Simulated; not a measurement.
# Timings for WH4: PBE, CCSDT(Q) and more

WH4 has 5 atoms, and is taken here as neutral and with spin multiplicity 5, which need not be its ground state. A run at the CCSDT(Q)/def2-SVP level (52 basis functions) needed 2.9 min, on 1 thread of an Intel Xeon Platinum 8259CL (Cascade Lake). Every run below took under five minutes.

Neighbour distances: W–H 1.70 Å. Single points, computed with an electronic-structure code. Settings: unrestricted; core potential.

| Method | Basis | Energy (hartree) | Correlation energy (hartree) | Wall time | Hardware | Notes |
| --- | --- | --- | --- | --- | --- | --- |
| PBE | def2-SVP (52 functions) | −69.21605 | – | 82 s | 1 thread, Intel Xeon Platinum 8259CL (Cascade Lake) |  |
| revPBE | def2-SVP (52 functions) | −69.26670 | – | 37 s | 1 thread, Intel Xeon Platinum 8259CL (Cascade Lake) |  |
| r²SCAN | def2-SVP (52 functions) | −69.21799 | – | 1.9 min | 1 thread, Intel Xeon Platinum 8259CL (Cascade Lake) |  |
| HF | def2-SVP (52 functions) | −68.44965 | – | 4.0 s | 1 thread, Intel Xeon Platinum 8259CL (Cascade Lake) |  |
| B3LYP | def2-SVP (52 functions) | −69.21440 | – | 46 s | 1 thread, Intel Xeon Platinum 8259CL (Cascade Lake) |  |
| PBE0 | def2-SVP (52 functions) | −69.16480 | – | 57 s | 1 thread, Intel Xeon Platinum 8259CL (Cascade Lake) |  |
| ωB97M-V | def2-SVP (52 functions) | −69.05465 | – | 2.4 min | 1 thread, Intel Xeon Platinum 8259CL (Cascade Lake) |  |
| B2PLYP | def2-SVP (52 functions) | −68.95250 | – | 18 s | 1 thread, Intel Xeon Platinum 8259CL (Cascade Lake) | 4 frozen orbitals |
| MP2 | def2-SVP (52 functions) | −68.72646 | −0.27683 | 7.5 s | 1 thread, Intel Xeon Platinum 8259CL (Cascade Lake) | no frozen orbitals; density fitting |
| RPA@PBE | def2-SVP (52 functions) | −68.76102 | −0.37962 | 55 s | 1 thread, Intel Xeon Platinum 8259CL (Cascade Lake) | 4 frozen orbitals |
| CCSD(T) | def2-SVP (52 functions) | −68.62976 | −0.18011 | 77 s | 1 thread, Intel Xeon Platinum 8259CL (Cascade Lake) | 4 frozen orbitals |
| CCSD(T) | def2-TZVPP (112 functions) | −68.69693 | −0.21848 | 38 s | 1 × NVIDIA H100 + 2 threads, AMD EPYC 7R13 (Zen 3) | 4 frozen orbitals; also forces |
| CCSDT(Q) | def2-SVP (52 functions) | −68.63407 | −0.18442 | 2.9 min | 1 thread, Intel Xeon Platinum 8259CL (Cascade Lake) | 4 frozen orbitals |

No ratio to PBE/def2-SVP is drawn for the higher levels, because of different hardware or settings or searches for a lower state. CCSDT(Q)/def2-SVP lies 4.31 millihartree below CCSD(T)/def2-SVP. The T1 diagnostic reaches 0.063, so coupled cluster is less dependable here than usual.

The CCSDT(Q)/def2-SVP run was launched with `dft run in.yaml --threads 1 --pin off --events-out ev --progress --plain --max-ram 2393MiB`.

Each time is the wall time of a single run on a shared host, where other jobs can slow it. Other jobs may have used the GPU too. The program was a development build of December 2026, and later builds may differ in speed. Unless noted, its times include a search for a lower state from other starts. Results belong to these settings; their convergence is not shown here.
